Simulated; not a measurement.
# C2HGeSi at 2 levels of theory: results, times and hardware

C2HGeSi (SMILES [Ge]=[Si]1[C]=C1) has 5 atoms, and is taken here as neutral and with spin multiplicity 2. A run at the r²SCAN-D4/def2-SVP level (83 basis functions) needed 3.9 s, on 1 thread of an Intel Xeon 6975P-C (Granite Rapids). Every run below took under ten seconds.

Neighbour distances: Ge–Si 2.19 Å, Si–C 1.90 to 2.05 Å, C–C 1.28 Å, C–H 1.07 Å. Single points, run with an electronic-structure code. Settings: unrestricted. Each one ran with 1 thread of an Intel Xeon 6975P-C (Granite Rapids).

| Method | Basis | Energy (hartree) | Wall time | Notes |
| --- | --- | --- | --- | --- |
| r²SCAN-D4 | def2-SVP (83 functions) | −2442.64550 | 3.9 s | no search from other starts |
| HF | STO-3G (38 functions) | −2412.46500 | 2.5 s |  |

No cost ratio is given, since the runs differ in settings. ⟨S²⟩ of the unrestricted determinant reaches 1.72, against 0.75 for a pure spin state.

The r²SCAN-D4/def2-SVP run was launched with `dft run input.yaml --threads 1 --pin off --max-ram 2610MiB --events-out events.jsonl --progress --plain --runs-dir runs`.

Times are wall-clock times, each measured once on a shared host, where other jobs can slow it. The times of the program are those of a development build of December 2026. Unless noted, its times include a search for a lower state from other starts. Results belong to these settings; their convergence is not shown here.
